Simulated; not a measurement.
# Ba3SnS4: results and run times by method

The system is a crystal of composition Ba3SnS4. A relaxation of cell and atoms at the r²SCAN+rVV10 level (8 atoms, 6×6×6 k mesh) finished in 3.9 min, on 4 threads of an Intel Xeon Platinum 8375C (Ice Lake). Every run below took under five minutes.

Starting cell: 8 atoms, space group R3m, edges of 13.187 Å, angles of 22.1°, 35.70 Å³ per atom. Relaxation of cell and atoms, computed with an electronic-structure code. Settings: plane waves to 500 eV with PAW; a 6×6×6 k mesh; no spin polarisation. r²SCAN+rVV10 took 3.9 min on 4 threads of an Intel Xeon Platinum 8375C (Ice Lake). Result: relaxed volume 36.02 Å³/atom, gap 2.19 eV.

Starting cell: 8 atoms, space group P1, edges of 13.233, 13.244 and 13.226 Å, angles of 21.8°, 21.9° and 22.1°, 35.33 Å³ per atom. Relaxation of cell and atoms, computed with an electronic-structure code. Settings: plane waves to 420 eV with PAW; a 4×4×4 k mesh; no spin polarisation. PBEsol took 3.9 min on 4 threads of an Intel Xeon Platinum 8375C (Ice Lake). Result: relaxed volume 30.13 Å³/atom, gap 0.97 eV.

The r²SCAN+rVV10 run was launched with `dft run input.yaml --threads 4 --pin off --max-ram 4608MiB --backend cpu --events-out ev --progress --plain --runs-dir out`.

Times are wall-clock times, each measured once on a host shared with other jobs, which makes it rough. The times of the program are those of a development build of December 2026. Gaps are read on the k mesh, which can miss the band edges. The results hold for the settings shown, and need not be converged.
